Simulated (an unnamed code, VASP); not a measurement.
# GeAs3P: results and run times by method

The system is a crystal of composition GeAs3P. A relaxation of cell and atoms at the r²SCAN+rVV10 level (5 atoms, 6×6×6 k mesh) finished in 46 min in VASP, with 1 MPI rank on an AMD EPYC (Zen 5).

Starting cell: 5 atoms, space group I4mm, edges of 5.219 Å, angles of 124.1°, 124.1° and 83°, 18.69 Å³ per atom. Relaxation of cell and atoms, computed with VASP 6.6.1. Settings: plane waves to 550 eV with PAW (As, Ge_d, P); a 6×6×6 k mesh; no spin polarisation. r²SCAN+rVV10 took 46 min with 1 MPI rank on an AMD EPYC (Zen 5). Result: relaxed volume 19.04 Å³/atom, no gap.

The time of r²SCAN+rVV10 includes a first relaxation with PBE, which took 9.1 min.

Starting cell: 5 atoms, space group I4mm, edges of 6.398 Å, angles of 137.2°, 137.2° and 62.2°, 23.94 Å³ per atom. Relaxation of cell and atoms, run with the unnamed code. Settings: plane waves to 420 eV with PAW; a 6×6×6 k mesh; no spin polarisation; PBEsol. Result: relaxed volume 18.69 Å³/atom, no gap.

Each step of the r²SCAN+rVV10 run was launched with `mpirun -np 1 vasp_std > vasp.out`.

Each time is the wall time of a single run on a shared host, where other jobs can slow it. The unnamed code was a development build of December 2026. The results hold for the settings shown, and need not be converged.
